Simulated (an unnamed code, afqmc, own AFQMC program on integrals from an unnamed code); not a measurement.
# What PBE and CCSDT(Q) cost for AlSiH2

AlSiH2 has 4 atoms, and is taken here as neutral and with spin multiplicity 4, which need not be its ground state. A run at the CCSDT(Q)/cc-pVTZ level (96 basis functions) needed 13 s in the unnamed code, on one NVIDIA H100 GPU and 2 threads of an AMD EPYC 7R13 (Zen 3).

Neighbour distances: Al–Si 2.41 Å, Al–H 1.58 Å. The geometry need not be a minimum. Single points, computed with the unnamed code.

| Method | Basis | Energy (hartree) | Correlation energy (hartree) | Wall time | Hardware | Notes |
| --- | --- | --- | --- | --- | --- | --- |
| PBE | cc-pVTZ (96 functions) | −532.72523 | – | 2.4 s | 1 × NVIDIA H100 + 2 threads, AMD EPYC 7R13 (Zen 3) | unrestricted |
| r²SCAN | cc-pVTZ (96 functions) | −532.96254 | – | 2.9 s | 1 × NVIDIA H100 + 2 threads, AMD EPYC 7R13 (Zen 3) | unrestricted |
| HF | cc-pVTZ (96 functions) | −531.94797 | – | 0.99 s | 1 thread, AMD EPYC 7R13 (Zen 3) | unrestricted |
| B3LYP | cc-pVTZ (96 functions) | −533.05547 | – | 3.3 s | 1 × NVIDIA H100 + 2 threads, AMD EPYC 7R13 (Zen 3) | unrestricted |
| PBE0 | cc-pVTZ (96 functions) | −532.77820 | – | 4.0 s | 1 × NVIDIA H100 + 2 threads, AMD EPYC 7R13 (Zen 3) | unrestricted |
| ωB97M-V | cc-pVTZ (96 functions) | −532.96463 | – | 7.5 s | 1 × NVIDIA H100 + 2 threads, AMD EPYC 7R13 (Zen 3) | unrestricted |
| B2PLYP | cc-pVTZ (96 functions) | −532.77253 | – | 7.5 s | 1 × NVIDIA H100 + 2 threads, AMD EPYC 7R13 (Zen 3) | 10 frozen orbitals; unrestricted |
| MP2 | def2-SVP (46 functions) | −531.88537 | −0.12855 | 0.69 s | 1 thread, Arm Neoverse V1 | no frozen orbitals; unrestricted |
| RPA@PBE | cc-pVTZ (96 functions) | −532.25331 | −0.33003 | 3.1 s | 1 × NVIDIA H100 + 2 threads, AMD EPYC 7R13 (Zen 3) | 10 frozen orbitals; unrestricted |
| SC-NEVPT2(3,7) | def2-mTZVP (50 functions) | −532.01704 | – | 3.2 s | 1 thread, Arm Neoverse N1 | frozen core; restricted open-shell |
| CCSD(T) | cc-pVTZ (96 functions) | −532.13143 | −0.18344 | 4.6 s | 1 × NVIDIA H100 + 2 threads, AMD EPYC 7R13 (Zen 3) | 10 frozen orbitals; unrestricted |
| CCSD(T) | def2-QZVPP (200 functions) | −532.14674 | −0.19175 | 14 s | 1 × NVIDIA H100 + 1 thread, AMD EPYC 7R13 (Zen 3) | 10 frozen orbitals; unrestricted |
| CCSDT | 6-31G (30 functions) | −531.94243 | −0.07632 | 9.5 s | 1 thread, Arm Neoverse N1 | 10 frozen orbitals; unrestricted; density fitting; also forces |
| CCSDT(Q) | cc-pVTZ (96 functions) | −532.13326 | −0.18528 | 13 s | 1 × NVIDIA H100 + 2 threads, AMD EPYC 7R13 (Zen 3) | 10 frozen orbitals; unrestricted |
| full CI | 6-31G (30 functions) | −531.94248 | – | 3.4 min | 1 thread, Arm Neoverse V1 | 10 frozen orbitals; restricted open-shell |

No ratio to PBE/cc-pVTZ is drawn for the higher levels, because of different hardware or settings or searches for a lower state. CCSDT(Q)/cc-pVTZ lies 1.83 millihartree below CCSD(T)/cc-pVTZ. A busy host probably lengthened the run of B2PLYP/cc-pVTZ.

Another geometry was used too. Neighbour distances: Al–Si 2.45 Å, Al–H 1.59 Å. Single points, run with afqmc (an in-house AFQMC program). Settings: unrestricted; 9 correlated electrons; integrals made beforehand.

| Method | Basis | Energy (hartree) | Hardware | Notes |
| --- | --- | --- | --- | --- |
| AFQMC/HF | cc-pVDZ (46 functions) | −532.08495 | 1 thread, Intel Xeon Platinum 8375C (Ice Lake) | phaseless, with the HF trial state; statistical error 1.36 millihartree |
| AFQMC/HF | cc-pVTZ (96 functions) | −532.13345 | 1 × NVIDIA H100 + 2 threads, AMD EPYC 7R13 (Zen 3) | phaseless, with the HF trial state; statistical error 0.90 millihartree |

The CCSDT(Q)/cc-pVTZ run was launched with `dft run in.yaml --threads 2 --pin off --events-out ev --progress --plain --max-ram 15360MiB --backend cuda --devices 0, --max-vram 18GiB`.

Each time is the wall time of a single run on a shared host, where other jobs can slow it. Other jobs may have used the GPU too. The times of the unnamed code are those of a development build of December 2026. Unless noted, its times include a search for a lower state from other starts. The results hold for the settings shown, and need not be converged.
